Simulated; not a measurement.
# How long does CCSD(T) take for C2H8Al2F2?

C2H8Al2F2 has 14 atoms, and is taken here as neutral and with spin multiplicity 1. A run at the CCSD(T)/def2-TZVPP level (320 basis functions) finished in 3.5 min, on 4 threads of an Intel Xeon 6975P-C (Granite Rapids).

Neighbour distances include: Al–Al 2.80 Å, Al–F 1.83 Å, Al–C 1.94 Å, Al–H 1.58 Å. Single points, run with an electronic-structure code. Each one ran with 4 threads of an Intel Xeon 6975P-C (Granite Rapids).

| Method | Basis | Energy (hartree) | Correlation energy (hartree) | HOMO–LUMO gap (eV) | Wall time | Notes |
| --- | --- | --- | --- | --- | --- | --- |
| LDA | def2-TZVPP (320 functions) | −761.75866 | – | 5.72 | 1.1 s |  |
| revPBE-D4 | def2-TZVPP (320 functions) | −765.73716 | – | 5.97 | 1.7 s |  |
| B97M-V | def2-TZVPP (320 functions) | −765.75075 | – | 6.46 | 6.0 s |  |
| r²SCAN-D4 | def2-TZVPP (320 functions) | −765.74630 | – | 6.65 | 3.3 s | also forces |
| HSE06-D4 | def2-TZVPP (320 functions) | −765.38140 | – | 7.24 | 2.8 s |  |
| PBE0-D4 | def2-TZVPP (320 functions) | −765.40806 | – | 8.00 | 2.7 s |  |
| ωB97X-V | def2-TZVPP (320 functions) | −765.75949 | – | 12.30 | 6.0 s |  |
| PBE-QIDH | def2-TZVPP (320 functions) | −765.19942 | – | – | 4.8 s | 14 frozen orbitals |
| MP2 | def2-QZVPP (608 functions) | −764.61608 | −1.11747 | – | 21 s | 14 frozen orbitals |
| RPA@PBE | def2-TZVPP (320 functions) | −765.09039 | −1.69228 | – | 4.9 s | 14 frozen orbitals |
| CCSD(T) | def2-TZVPP (320 functions) | −764.58385 | −1.11499 | – | 3.5 min | 14 frozen orbitals |

At the same numerical settings on the same kind of machine, PBE-QIDH/def2-TZVPP took about 4.2 times as long as LDA/def2-TZVPP, RPA@PBE/def2-TZVPP about 4.2 times and CCSD(T)/def2-TZVPP about 180 times. No ratio to LDA/def2-TZVPP is drawn for r²SCAN-D4/def2-TZVPP or MP2/def2-QZVPP, since the runs differ in settings.

The CCSD(T)/def2-TZVPP run was launched with `dft run in.yaml --threads 4 --pin off --events-out ev --progress --plain --max-ram 11315MiB`.

Each time is the wall time of a single run on a shared host, where other jobs can slow it. The times of the program are those of a development build of December 2026. Unless noted, its times include a search for a lower state from other starts. Results belong to these settings; their convergence is not shown here.
